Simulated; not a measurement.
# Li3GeN: results and run times by method

The system is a crystal of composition Li3GeN. A run at the r²SCAN level (10 atoms, 10×10×6 k mesh) took 6.4 min, on 1 thread of an Intel Xeon 6975P-C (Granite Rapids). Every run below took under ten minutes.

Cell: 10 atoms, space group Cm, edges of 5.804, 5.804 and 6.191 Å, angles of 97.3°, 97.3° and 37.7°, 12.64 Å³ per atom. Single points with forces, stress, bands on a path, DOS, Bader charges, populations and fields on a grid, run with an electronic-structure code. Settings: a 10×10×6 k mesh; no spin polarisation. Each one ran with 1 thread of an Intel Xeon 6975P-C (Granite Rapids).
- PBE (plane waves to 420 eV with PAW): 4.3 min; no gap, pressure 0.0 GPa, largest force 0.009 eV/Å
- r²SCAN (plane waves to 500 eV with PAW): 6.4 min; no gap, pressure −1.6 GPa, largest force 0.290 eV/Å

No cost ratio is given, since the runs differ in settings.

The r²SCAN run was launched with `dft run input.yaml --threads 1 --pin off --max-ram 2560MiB --backend cpu --events-out ev --progress --plain --runs-dir out`.

Times are wall-clock times, each measured once on a host shared with other jobs, which makes it rough. The program was a development build of December 2026, and later builds may differ in speed. Results belong to these settings; their convergence is not shown here.
